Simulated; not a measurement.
# What r²SCAN and CCSD(T) cost for CAlKO

CAlKO (SMILES O=[C][Al+][K]) has 4 atoms, and is taken here with a charge of +1 and with spin multiplicity 2. A run at the CCSD(T)/def2-SVP level (70 basis functions) took 11 s, on 1 thread of an Arm Neoverse V1.

Neighbour distances: K–Al 3.93 Å, Al–C 2.09 Å, C–O 1.14 Å. Single points, run with an electronic-structure code. Settings: unrestricted. Each run used 1 thread of an Arm Neoverse V1.

| Method | Basis | Energy (hartree) | Correlation energy (hartree) | Wall time | Notes |
| --- | --- | --- | --- | --- | --- |
| PBE0 | def2-TZVPD (156 functions) | −955.09782 | – | 32 s | also forces |
| MP2 | def2-TZVPP (137 functions) | −954.23338 | −0.56169 | 25 s | 12 frozen orbitals |
| CCSD(T) | def2-SVP (70 functions) | −953.78478 | −0.41244 | 11 s | 12 frozen orbitals |

No ratio to PBE0/def2-TZVPD is drawn for MP2/def2-TZVPP or CCSD(T)/def2-SVP, since the runs differ in settings.

Another geometry was used too. Neighbour distances: K–Al 3.99 Å, Al–C 2.00 Å, C–O 1.15 Å. Single point, run with an electronic-structure code. Settings: def2-SVP (70 functions); unrestricted; no search from other starts. r²SCAN-D4 took 7.2 s on 1 thread of an Arm Neoverse V1. Result: energy −955.08534 hartree.

The CCSD(T)/def2-SVP run was launched with `dft run input.yaml --threads 1 --pin off --max-ram 2610MiB --events-out events.jsonl --progress --plain --runs-dir runs`.

Times are wall-clock times, each measured once on a host shared with other jobs, which makes it rough. The program was a development build of December 2026, and later builds may differ in speed. Unless noted, its times include a search for a lower state from other starts. Results belong to these settings; their convergence is not shown here.
